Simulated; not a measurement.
WCuO4 at 4 levels of theory: results, times and hardware

The system is a periodic cell of composition WCuO4. A run at the HSE06 level (12 atoms, 4×4×4 k mesh) finished in 86 s, on one NVIDIA H100 GPU and 2 threads of an AMD EPYC 7R13 (Zen 3). Every run below took under ten minutes.

Cell: 12 atoms, space group P-1, edges of 4.696, 4.874 and 5.829 Å, angles of 88.4°, 82.8° and 87.6°, 11.02 Å³ per atom. Single points with forces and stress, run with an electronic-structure code. Settings: no spin polarisation.

Method  Basis              k mesh  Gap (eV)  Pressure (GPa)  Largest force (eV/Å)  Wall time  Hardware                                            Notes
PBE     all-electron LAPW  6×6×5   none      7.3             3.056                 2.4 min    8 threads, Intel Xeon 6975P-C (Granite Rapids)      also populations
r²SCAN  PAW, 500 eV        5×5×4   none      0.2             3.110                 40 s       4 threads, Intel Xeon Platinum 8375C (Ice Lake)     also bands on a path, fields on a grid and band characters
HSE06   PAW, 420 eV        4×4×4   none      −0.7            3.123                 86 s       1 × NVIDIA H100 + 2 threads, AMD EPYC 7R13 (Zen 3)
PBE0    PAW, 420 eV        4×4×4   none      −0.7            3.083                 1.8 min    1 × NVIDIA H100 + 2 threads, AMD EPYC 7R13 (Zen 3)

No ratio to PBE is drawn for r²SCAN, HSE06 or PBE0, since the runs differ in hardware and settings. The forces show that the atoms are well away from equilibrium.

The starting cell is the same as above. Relaxations of cell and atoms, run with an electronic-structure code. Settings: a 6×6×5 k mesh; no spin polarisation.

Method  Basis        Relaxed volume (Å³/atom)  Gap (eV)  Wall time  Hardware
PBE     PAW, 420 eV  11.99                     none      4.8 min    4 threads, AMD EPYC 7R13 (Zen 3)
r²SCAN  PAW, 500 eV  11.14                     none      8.5 min    4 threads, Intel Xeon at 2.5 GHz (Skylake/Cascade Lake)

No ratio is drawn from the two times, since the runs differ in hardware and settings.

The r²SCAN (relaxation) run was launched with:
    dft run input.yaml --threads 4 --pin off --max-ram 11264MiB --backend cpu --events-out ev --progress --plain --runs-dir out

Each time is the wall time of a single run on a host shared with other jobs, which makes it rough. Other jobs may have used the GPU too. The times of the program are those of a development build of December 2026. Results belong to these settings; their convergence is not shown here.
